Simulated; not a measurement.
Timings for CHClSi: PBE, CCSDT(Q) and more

CHClSi has 4 atoms, and is taken here as neutral and with spin multiplicity 5, which need not be its ground state. A run at the CCSDT(Q)/cc-pVDZ level (55 basis functions) needed 11 s, on one NVIDIA H100 GPU and 2 threads of an AMD EPYC 7R13 (Zen 3). Every run below took under a minute.

Neighbour distances: Si–Cl 2.04 Å, Si–C 1.81 Å, Si–H 1.49 Å. Single points, computed with an electronic-structure code. Settings: cc-pVDZ (55 functions); unrestricted.

Method    Energy (hartree)  Correlation energy (hartree)  Dipole (D)  Wall time  Hardware                                            Notes
PBE       −787.74924        –                             –           1.1 s      1 thread, AMD EPYC 7R13 (Zen 3)
r²SCAN    −788.07429        –                             1.08        2.8 s      1 thread, AMD EPYC 7R13 (Zen 3)                     also forces
HF        −786.70592        –                             –           0.97 s     1 thread, AMD EPYC 7R13 (Zen 3)
B3LYP     −788.16668        –                             –           1.5 s      1 thread, AMD EPYC 7R13 (Zen 3)
BHLYP     −788.11973        –                             –           1.5 s      1 thread, AMD EPYC 7R13 (Zen 3)
ωB97M-V   −788.07710        –                             0.97        6.5 s      1 thread, AMD EPYC 7R13 (Zen 3)                     also forces
B2PLYP    −787.82198        –                             –           1.9 s      1 thread, AMD EPYC 7R13 (Zen 3)                     11 frozen orbitals
RPA@PBE   −787.16666        −0.49028                      –           1.6 s      1 thread, AMD EPYC 7R13 (Zen 3)                     11 frozen orbitals
CCSD(T)   −787.01822        −0.31229                      –           8.5 s      1 thread, AMD EPYC 7R13 (Zen 3)                     11 frozen orbitals; also forces
CCSDT(Q)  −787.02009        −0.31416                      –           11 s       1 × NVIDIA H100 + 2 threads, AMD EPYC 7R13 (Zen 3)  11 frozen orbitals

No ratio to PBE is drawn for the higher levels, because of different hardware or settings or searches for a lower state. CCSDT(Q) lies 1.87 millihartree below CCSD(T).

The CCSDT(Q) run was launched with:
    dft run in.yaml --threads 2 --pin off --events-out ev --progress --plain --max-ram 24576MiB --backend cuda --devices 0, --max-vram 18GiB

Times are wall-clock times, each measured once on a shared host, where other jobs can slow it. Other jobs may have used the GPU too. The times of the program are those of a development build of December 2026. Unless noted, its times include a search for a lower state from other starts. The results hold for the settings shown, and need not be converged.
